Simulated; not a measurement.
How long does CCSD(T) take for C4HF4NS?

C4HF4NS (SMILES Fc1ncc(C(F)(F)F)s1) has 11 atoms, and is taken here as neutral and with spin multiplicity 1. A run at the CCSD(T)/def2-SVP level (149 basis functions) needed 95 s, on 2 threads of an Arm Neoverse V2. Every run below took under five minutes.

Neighbour distances include: C–S 1.75 Å, C–F 1.31 to 1.34 Å, C–N 1.28 to 1.37 Å, C–C 1.37 to 1.50 Å. Single points, run with an electronic-structure code. Each one ran with 2 threads of an Arm Neoverse V2.

Method   Basis                       Energy (hartree)  Correlation energy (hartree)  Wall time  Notes
MP2      def2-TZVPP (335 functions)  −1004.00702       −1.96951                      19 s       14 frozen orbitals
CCSD(T)  def2-SVP (149 functions)    −1002.76866       −1.60843                      95 s       14 frozen orbitals

No cost ratio is given, since the runs differ in settings.

Another geometry was used too. Neighbour distances include: C–S 1.73 to 1.75 Å, C–F 1.31 to 1.34 Å, C–N 1.28 to 1.35 Å, C–C 1.36 to 1.49 Å. Single point, computed with an electronic-structure code. Settings: def2-SVP (149 functions); no search from other starts. r²SCAN-D4 took 3.6 s on 2 threads of an Arm Neoverse V2. Result: energy −1004.44943 hartree, HOMO–LUMO gap 4.73 eV.

The CCSD(T)/def2-SVP run was launched with:
    dft run input.yaml --threads 2 --pin off --max-ram 5220MiB --events-out events.jsonl --progress --plain --runs-dir runs

Times are wall-clock times, each measured once on a host shared with other jobs, which makes it rough. The times of the program are those of a development build of December 2026. Unless noted, its times include a search for a lower state from other starts. Results belong to these settings; their convergence is not shown here.
